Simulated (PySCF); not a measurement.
# The cost of calculations on C6H14Ge

C6H14Ge (SMILES C=[C](C)[GeH2][CH](C)C) has 21 atoms, and is taken here as neutral and with spin multiplicity 1. An NMR calculation at the PBE0/pcSseg-1 level (213 basis functions) needed 29 s in PySCF, on 1 thread of an Intel Xeon 6975P-C (Granite Rapids).

Neighbour distances: Ge–C 1.95 to 1.97 Å, C–C 1.34 to 1.53 Å, Ge–H 1.54 to 1.55 Å, C–H 1.09 to 1.11 Å. NMR calculations, computed with PySCF 2.14.0 (with in-house routines). Settings: pcSseg-1 (213 functions); density fitting. Each run used 1 thread of an Intel Xeon 6975P-C (Granite Rapids).

| Method | Mean C shielding (ppm) | Mean H shielding (ppm) | HOMO–LUMO gap (eV) | Wall time | Notes |
| --- | --- | --- | --- | --- | --- |
| PBE | 117.2 | 28.78 | 5.21 | 47 s |  |
| PBE0 | 122.3 | 28.84 | 7.30 | 29 s | continuum solvent, methanol |

No cost ratio is given, since the runs differ in settings.

Times are wall-clock times, each measured once on a shared host, where other jobs can slow it. Results belong to these settings; their convergence is not shown here.
